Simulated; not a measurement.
# The cost of calculations on K3ScV2O8

The system is a crystal of composition K3ScV2O8. A run at the r²SCAN+U level (14 atoms, 5×5×4 k mesh) finished in 4.2 s, on 4 threads of an AMD EPYC 9R45 (Zen 5). Every run below took under a minute.

Cell: 14 atoms, space group P-3m1, edges of 5.764, 5.764 and 7.475 Å, angles of 90°, 90° and 120°, 15.36 Å³ per atom. Single points with forces and stress, run with an electronic-structure code. Settings: a 5×5×4 k mesh; no spin polarisation.
- PBE (plane waves to 420 eV with PAW; also populations, fields on a grid and field gradients): 26 s on 1 thread of an Intel Xeon Platinum 8259CL (Cascade Lake); gap 3.20 eV, pressure 3.4 GPa, largest force 0.862 eV/Å
- r²SCAN+U (plane waves to 500 eV with PAW (an earlier set); U = 1 eV on V): 4.2 s on 4 threads of an AMD EPYC 9R45 (Zen 5); gap 3.63 eV, pressure 0.2 GPa, largest force 0.362 eV/Å

No ratio is drawn from the two times, since the runs differ in hardware and settings.

The r²SCAN+U run was launched with `dft run input.yaml --threads 4 --pin off --max-ram 10240MiB --backend cpu --events-out ev --progress --plain --runs-dir out`.

Times are wall-clock times, each measured once on a shared host, where other jobs can slow it. The program was a development build of December 2026, and later builds may differ in speed. Gaps are read on the k mesh, which can miss the band edges. Results belong to these settings; their convergence is not shown here.
